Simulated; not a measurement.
# The cost of calculations on CH5FNNbS

CH5FNNbS (SMILES [CH3][Nb]([NH2])([F])=[S]) has 10 atoms, and is taken here as neutral and with spin multiplicity 1. A run at the CCSD(T)/def2-TZVPP level (261 basis functions) finished in 2.9 min, on 4 threads of an Intel Xeon Platinum 8581C (Emerald Rapids).

Neighbour distances include: Nb–S 2.14 Å, Nb–F 1.87 Å, Nb–N 1.94 Å, Nb–C 2.14 Å. Single points, computed with an electronic-structure code. Settings: core potential. Each run used 4 threads of an Intel Xeon Platinum 8581C (Emerald Rapids).

| Method | Basis | Energy (hartree) | Correlation energy (hartree) | HOMO–LUMO gap (eV) | Dipole (D) | Wall time | Notes |
| --- | --- | --- | --- | --- | --- | --- | --- |
| BLYP-D4 | def2-TZVPP (261 functions) | −651.11336 | – | 3.50 | – | 2.0 s |  |
| revPBE-D4 | def2-TZVPP (261 functions) | −651.10199 | – | 3.56 | – | 1.9 s |  |
| B97M-V | def2-TZVPP (261 functions) | −651.02394 | – | 4.00 | – | 6.0 s |  |
| r²SCAN-D4 | def2-TZVPP (261 functions) | −651.07589 | – | 3.92 | 3.71 | 3.9 s | also forces |
| BHLYP-D4 | def2-TZVPP (261 functions) | −650.94604 | – | 7.53 | – | 2.7 s |  |
| HSE06-D4 | def2-TZVPP (261 functions) | −650.78176 | – | 4.77 | – | 2.8 s |  |
| PBE0-D4 | def2-TZVPP (261 functions) | −650.79949 | – | 5.55 | – | 2.8 s |  |
| B2PLYP | def2-TZVPP (261 functions) | −650.81573 | – | – | – | 4.9 s | 8 frozen orbitals |
| MP2 | def2-QZVPP (472 functions) | −650.24500 | −1.41006 | – | – | 17 s | 8 frozen orbitals |
| RPA@PBE | def2-TZVPP (261 functions) | −650.70510 | −1.97712 | – | – | 6.5 s | 8 frozen orbitals |
| CCSD(T) | def2-TZVPP (261 functions) | −650.17519 | −1.36477 | – | – | 2.9 min | 8 frozen orbitals |

At the same numerical settings on the same kind of machine, B2PLYP/def2-TZVPP took about 2.4 times as long as BLYP-D4/def2-TZVPP, RPA@PBE/def2-TZVPP about 3.2 times and CCSD(T)/def2-TZVPP about 86 times. No ratio to BLYP-D4/def2-TZVPP is drawn for r²SCAN-D4/def2-TZVPP or MP2/def2-QZVPP, since the runs differ in settings.

The CCSD(T)/def2-TZVPP run was launched with `dft run in.yaml --threads 4 --pin off --events-out ev --progress --plain --max-ram 10444MiB`.

Times are wall-clock times, each measured once on a host shared with other jobs, which makes it rough. The times of the program are those of a development build of December 2026. Unless noted, its times include a search for a lower state from other starts. The results hold for the settings shown, and need not be converged.
